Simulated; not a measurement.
# Si24: results and run times by method

The system is a slab of composition Si24. A run at the HSE06 level (24 atoms, 4×4×1 k mesh) took 5.5 min, on 8 threads of an AMD EPYC 7R43 (Zen 3). Every run below took under ten minutes.

Cell: 24 atoms, edges of 7.735, 7.735 and 21.437 Å, angles of 90°. Single points with fields on a grid, computed with an electronic-structure code. Settings: plane waves to 420 eV with PAW (an earlier set); no spin polarisation. Each run used 8 threads of an AMD EPYC 7R43 (Zen 3).

| Method | k mesh | Gap (eV) | Largest force (eV/Å) | Wall time | Notes |
| --- | --- | --- | --- | --- | --- |
| PBE | 6×6×1 | 0.05 | 0.022 | 47 s | also forces |
| HSE06 | 4×4×1 | 0.37 | – | 5.5 min |  |

No cost ratio is given, since the runs differ in settings.

Another structure of this composition, at the start: 24 atoms, edges of 7.687, 7.687 and 21.394 Å, angles of 90°. Relaxation of the atoms, computed with an electronic-structure code. Further output: fields on a grid. Settings: plane waves to 500 eV with PAW (an earlier set); a 4×4×1 k mesh; no spin polarisation; symmetry off. r²SCAN+rVV10 took 7.8 min on 4 threads of an Intel Xeon 6975P-C (Granite Rapids). Result: gap 0.09 eV.

The HSE06 run was launched with `dft run input.yaml --threads 8 --pin off --max-ram 22528MiB --backend cpu --events-out ev --progress --plain --runs-dir out`.

Times are wall-clock times, each measured once on a shared host, where other jobs can slow it. The program was a development build of December 2026, and later builds may differ in speed. Gaps lie between the cell's highest filled and lowest empty level on the k mesh. Results belong to these settings; their convergence is not shown here.
